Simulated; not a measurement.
LiGe4N3 at 2 levels of theory: results, times and hardware

The system is a crystal of composition LiGe4N3. A run at the r²SCAN level (8 atoms, 12×12×4 k mesh) took 42 s, on 1 thread of an Intel Xeon at 2.7 GHz.

Cell: 8 atoms, space group P-3m1, edges of 3.066, 3.066 and 13.050 Å, angles of 90°, 90° and 120°, 13.28 Å³ per atom. Single points with forces and stress, run with an electronic-structure code. Settings: no spin polarisation. Each one ran with 1 thread of an Intel Xeon at 2.7 GHz.

Method  Basis        k mesh   Gap (eV)  Pressure (GPa)  Largest force (eV/Å)  Wall time
PBE     PAW, 420 eV  12×12×2  none      0.0             0.019                 10 s
r²SCAN  PAW, 500 eV  12×12×4  none      −3.3            0.465                 42 s

No ratio is drawn from the two times, since the runs differ in settings.

The r²SCAN run was launched with:
    dft run input.yaml --threads 1 --pin off --max-ram 2560MiB --backend cpu --events-out ev --progress --plain --runs-dir out

Times are wall-clock times, each measured once on a host shared with other jobs, which makes it rough. The program was a development build of December 2026, and later builds may differ in speed. The results hold for the settings shown, and need not be converged.
